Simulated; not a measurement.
What PBE and MP2 cost for Mo6

Mo6 has 6 atoms, and is taken here as neutral and with spin multiplicity 5, which need not be its ground state. A run at the MP2/def2-TZVP level (240 basis functions) took 25 s, on 4 threads of an Arm Neoverse V2, building on an earlier run.

Neighbour distances: Mo–Mo 2.25 to 3.59 Å. Single points, computed with an electronic-structure code. Settings: unrestricted; no search from other starts. Each run used 4 threads of an Arm Neoverse V2.

Method     Basis                      Energy (hartree)  Correlation energy (hartree)  Wall time  Notes
BLYP-D4    def2-TZVP (240 functions)  −409.13766        –                             22 s       core potential; started from an earlier run
PBE-D4     def2-TZVP (240 functions)  −409.45823        –                             20 s       core potential; started from an earlier run
r²SCAN-D4  def2-TZVP (240 functions)  −409.40535        –                             2.0 min    core potential; started from an earlier run
HF         STO-3G (162 functions)     −23615.58982      –                             2.0 min
HSE06-D4   def2-TZVP (240 functions)  −409.06953        –                             1.8 min    core potential; started from an earlier run
PBE0-D4    def2-TZVP (240 functions)  −409.06517        –                             2.1 min    core potential; started from an earlier run
MP2        def2-TZVP (240 functions)  −407.25336        −2.26113                      25 s       no frozen orbitals; core potential; started from an earlier run

No ratio to PBE-D4/def2-TZVP is drawn for the higher levels, because of a start from an earlier run. ⟨S²⟩ of the unrestricted determinant reaches 16.22, against 6.00 for a pure spin state.

The MP2/def2-TZVP run was launched with:
    dft run in.yaml --threads 4 --pin off --events-out ev --progress --plain --max-ram 4787MiB

Each time is the wall time of a single run on a shared host, where other jobs can slow it. The times of the program are those of a development build of December 2026. The results hold for the settings shown, and need not be converged.
